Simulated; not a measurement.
# How long does CCSD(T) take for CH3LiOS?

CH3LiOS has 7 atoms, and is taken here as neutral and with spin multiplicity 1. A run at the CCSD(T)/def2-TZVPP level (165 basis functions) needed 38 s, on 2 threads of an Arm Neoverse V1. Every run below took under a minute.

Neighbour distances include: S–O 1.55 Å, C–S 1.71 Å, Li–S 2.42 Å, Li–O 1.80 Å. Single points, computed with an electronic-structure code. Settings: def2-TZVPP (165 functions). Hardware for each run: 2 threads of an Arm Neoverse V1.
- PBE-D4: 2.2 s; energy −520.57672 hartree
- r²SCAN-D4: 5.5 s; energy −520.80406 hartree
- B3LYP-D4: 2.8 s; energy −520.92877 hartree
- PBE0-D4: 2.8 s; energy −520.61153 hartree, HOMO–LUMO gap 5.56 eV
- ωB97M-V: 10 s; energy −520.82056 hartree
- CCSD(T) (7 frozen orbitals): 38 s; energy −520.18433 hartree, correlation energy −0.69887 hartree

On like hardware and at like settings, r²SCAN-D4 took about 2.6 times as long as PBE-D4, ωB97M-V about 4.6 times and CCSD(T) about 18 times.

The CCSD(T) run was launched with `dft run in.yaml --threads 2 --pin off --events-out ev --progress --plain --max-ram 4352MiB`.

Times are wall-clock times, each measured once on a shared host, where other jobs can slow it. The times of the program are those of a development build of December 2026. Unless noted, its times include a search for a lower state from other starts. Results belong to these settings; their convergence is not shown here.
